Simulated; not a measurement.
# CH3BeCl at 2 levels of theory: results, times and hardware

CH3BeCl has 6 atoms, and is taken here with a charge of −1 and with spin multiplicity 2. A run at the ωB97M-V/def2-SVPD level (83 basis functions) finished in 53 s, on 1 thread of an Intel Xeon at 2.7 GHz.

Neighbour distances: Be–Cl 1.83 Å, Be–C 1.67 Å, C–H 1.10 Å. Single point with forces, computed with an electronic-structure code. Settings: def2-SVPD (83 functions); unrestricted. ωB97M-V took 53 s on 1 thread of an Intel Xeon at 2.7 GHz. Result: energy −514.64880 hartree.

Another geometry was used too. Neighbour distances: Be–Cl 1.83 Å, Be–C 1.67 Å, C–H 1.11 Å. Single point with forces, run with an electronic-structure code. Settings: def2-SVPD (83 functions); unrestricted. PBE-D4 took 43 s on 1 thread of an Intel Xeon at 2.7 GHz. Result: energy −514.43730 hartree.

The ωB97M-V run was launched with `dft run input.yaml --threads 1 --pin off --max-ram 2560MiB --backend cpu --events-out ev --progress --plain --runs-dir out`.

Times are wall-clock times, each measured once on a shared host, where other jobs can slow it. The times of the program are those of a development build of December 2026. Unless noted, its times include a search for a lower state from other starts. The results hold for the settings shown, and need not be converged.
